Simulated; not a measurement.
The cost of calculations on CH7MgNSn

CH7MgNSn has 11 atoms, and is taken here as neutral and with spin multiplicity 1. A run at the r²SCAN-D4/def2-SVP level (107 basis functions) took 2.5 s, on 2 threads of an Arm Neoverse V1. Every run below took under ten seconds.

Neighbour distances include: Mg–Sn 2.87 Å, Sn–C 2.29 Å, Mg–N 2.18 Å, C–N 1.47 Å. Single points, computed with an electronic-structure code. Hardware for each run: 2 threads of an Arm Neoverse V1.

Method     Basis                     Energy (hartree)  Wall time  Notes
r²SCAN-D4  def2-SVP (107 functions)  −511.28305        2.5 s      no search from other starts; core potential
HF         STO-3G (53 functions)     −6255.59837       0.42 s

No ratio is drawn from the two times, since the runs differ in settings.

The r²SCAN-D4/def2-SVP run was launched with:
    dft run input.yaml --threads 2 --pin off --max-ram 4350MiB --events-out events.jsonl --progress --plain --runs-dir runs

Each time is the wall time of a single run on a shared host, where other jobs can slow it. The program was a development build of December 2026, and later builds may differ in speed. Unless noted, its times include a search for a lower state from other starts. The results hold for the settings shown, and need not be converged.
